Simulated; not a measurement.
# The cost of calculations on CMgSi

CMgSi (SMILES [Mg][C]#[Si+]) has 3 atoms, and is taken here with a charge of +1 and with spin multiplicity 2. A run at the CCSD(T)/def2-TZVPP level (105 basis functions) finished in 16 s, on 2 threads of an Arm Neoverse V1.

Neighbour distances: Si–C 1.72 Å, Mg–C 1.99 Å. Single points, run with an electronic-structure code. Settings: unrestricted. Hardware for each run: 2 threads of an Arm Neoverse V1.
- PBE0 (def2-TZVPD, 115 functions; also forces): 9.6 s; energy −527.00426 hartree
- CCSD(T) (def2-TZVPP, 105 functions; 7 frozen orbitals): 16 s; energy −526.49100 hartree, correlation energy −0.43567 hartree

No cost ratio is given, since the runs differ in settings.

The CCSD(T)/def2-TZVPP run was launched with `dft run input.yaml --threads 2 --pin off --max-ram 4350MiB --events-out events.jsonl --progress --plain --runs-dir runs`.

Times are wall-clock times, each measured once on a host shared with other jobs, which makes it rough. The times of the program are those of a development build of December 2026. Unless noted, its times include a search for a lower state from other starts. Results belong to these settings; their convergence is not shown here.
